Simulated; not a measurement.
# La2O3 at 7 levels of theory: results, times and hardware

La2O3 has 5 atoms, and is taken here with a charge of +1 and with spin multiplicity 2. A run at the CCSD(T)/def2-TZVP level (173 basis functions) finished in 13 min, on 4 threads of an Arm Neoverse V1, building on an earlier run.

Neighbour distances: La–La 3.37 Å, La–O 2.14 to 2.35 Å, O–O 1.45 Å. Single points, run with an electronic-structure code. Settings: def2-TZVP (173 functions); unrestricted; no search from other starts; core potential; started from an earlier run. Each run used 4 threads of an Arm Neoverse V1.

| Method | Energy (hartree) | Correlation energy (hartree) | Wall time | Notes |
| --- | --- | --- | --- | --- |
| PBE-D4 | −288.68583 | – | 6.0 s | also forces |
| r²SCAN-D4 | −288.78886 | – | 14 s |  |
| LC-ωPBE | −288.73792 | – | 11 s |  |
| PBE0-D4 | −288.61141 | – | 7.5 s |  |
| r²SCAN0-D4 | −288.67326 | – | 33 s |  |
| RPA@PBE | −288.50078 | −1.69513 | 7.5 s | 3 frozen orbitals |
| CCSD(T) | −288.07522 | −1.17603 | 13 min | 3 frozen orbitals |

No ratio to PBE-D4 is drawn for the higher levels, since the runs differ in settings. The T1 diagnostic reaches 0.054, so coupled cluster is less dependable here than usual.

The CCSD(T) run was launched with `dft run in.yaml --threads 4 --pin off --events-out ev --progress --plain --max-ram 4787MiB`.

Times are wall-clock times, each measured once on a host shared with other jobs, which makes it rough. The program was a development build of December 2026, and later builds may differ in speed. The results hold for the settings shown, and need not be converged.
